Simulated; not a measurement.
# CH6B2O2 at 2 levels of theory: results, times and hardware

CH6B2O2 has 11 atoms, and is taken here as neutral and with spin multiplicity 1. A run at the r²SCAN-D4/def2-SVP level (100 basis functions) finished in 1.6 s, on 2 threads of an Arm Neoverse V2. Every run below took under ten seconds.

Neighbour distances include: C–O 1.37 Å, B–C 1.45 to 1.46 Å, B–B 1.76 Å, O–H 0.96 Å. No bond of normal length joins CH4B2O and H2O, which come within 1.95 Å. Single points, run with an electronic-structure code. Hardware for each run: 2 threads of an Arm Neoverse V2.

| Method | Basis | Energy (hartree) | Wall time | Notes |
| --- | --- | --- | --- | --- |
| r²SCAN-D4 | def2-SVP (100 functions) | −241.48476 | 1.6 s | no search from other starts |
| HF | STO-3G (31 functions) | −237.19054 | 0.10 s |  |

No cost ratio is given, since the runs differ in settings.

The r²SCAN-D4/def2-SVP run was launched with `dft run input.yaml --threads 2 --pin off --max-ram 4350MiB --events-out events.jsonl --progress --plain --runs-dir runs`.

Times are wall-clock times, each measured once on a host shared with other jobs, which makes it rough. The program was a development build of December 2026, and later builds may differ in speed. Unless noted, its times include a search for a lower state from other starts. Results belong to these settings; their convergence is not shown here.
